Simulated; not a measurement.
# What PBE and CCSD(T) cost for CHAgO

CHAgO has 4 atoms, and is taken here with a charge of +1 and with spin multiplicity 2. A run at the CCSD(T)/def2-TZVPP level (132 basis functions) finished in 62 s, on 4 threads of an Arm Neoverse V1, building on an earlier run. Every run below took under five minutes.

Neighbour distances: Ag–C 2.05 Å, C–O 1.12 Å, Ag–H 1.64 Å. Single points, computed with an electronic-structure code. Settings: unrestricted; core potential. Each run used 4 threads of an Arm Neoverse V1.

| Method | Basis | Energy (hartree) | Correlation energy (hartree) | Wall time | Notes |
| --- | --- | --- | --- | --- | --- |
| PBE-D4 | def2-TZVP (108 functions) | −260.50575 | – | 1.1 s | no search from other starts; started from an earlier run |
| r²SCAN-D4 | def2-TZVP (108 functions) | −260.60770 | – | 2.1 s | no search from other starts; started from an earlier run |
| PBE0-D4 | def2-TZVP (108 functions) | −260.48194 | – | 1.2 s |  |
| CCSD(T) | def2-TZVPP (132 functions) | −260.20350 | −1.03581 | 62 s | 2 frozen orbitals; no search from other starts; started from an earlier run |

No ratio to PBE-D4/def2-TZVP is drawn for r²SCAN-D4/def2-TZVP, PBE0-D4/def2-TZVP or CCSD(T)/def2-TZVPP, because of different settings or a start from an earlier run.

The CCSD(T)/def2-TZVPP run was launched with `dft run in.yaml --threads 4 --pin off --events-out ev --progress --plain --max-ram 3916MiB`.

Each time is the wall time of a single run on a host shared with other jobs, which makes it rough. The times of the program are those of a development build of December 2026. Unless noted, its times include a search for a lower state from other starts. The results hold for the settings shown, and need not be converged.
